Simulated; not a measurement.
# What HF and r²SCAN cost for C4H2B

C4H2B (SMILES C#CC1=C=[BH-]1) has 7 atoms, and is taken here with a charge of −1 and with spin multiplicity 1. A run at the r²SCAN-D4/def2-SVPD level (116 basis functions) needed 1.8 s, on 2 threads of an Arm Neoverse V1. Every run below took under ten seconds.

Neighbour distances: C–C 1.22 to 1.42 Å, B–C 1.47 to 1.54 Å, C–H 1.05 Å, B–H 1.19 Å. Single points, computed with an electronic-structure code. Hardware for each run: 2 threads of an Arm Neoverse V1.
- r²SCAN-D4 (def2-SVPD, 116 functions; no search from other starts): 1.8 s; energy −178.08899 hartree
- HF (STO-3G, 27 functions): 0.10 s; energy −174.79437 hartree

No ratio is drawn from the two times, since the runs differ in settings.

The r²SCAN-D4/def2-SVPD run was launched with `dft run input.yaml --threads 2 --pin off --max-ram 4350MiB --events-out events.jsonl --progress --plain --runs-dir runs`.

Times are wall-clock times, each measured once on a host shared with other jobs, which makes it rough. The program was a development build of December 2026, and later builds may differ in speed. Unless noted, its times include a search for a lower state from other starts. Results belong to these settings; their convergence is not shown here.
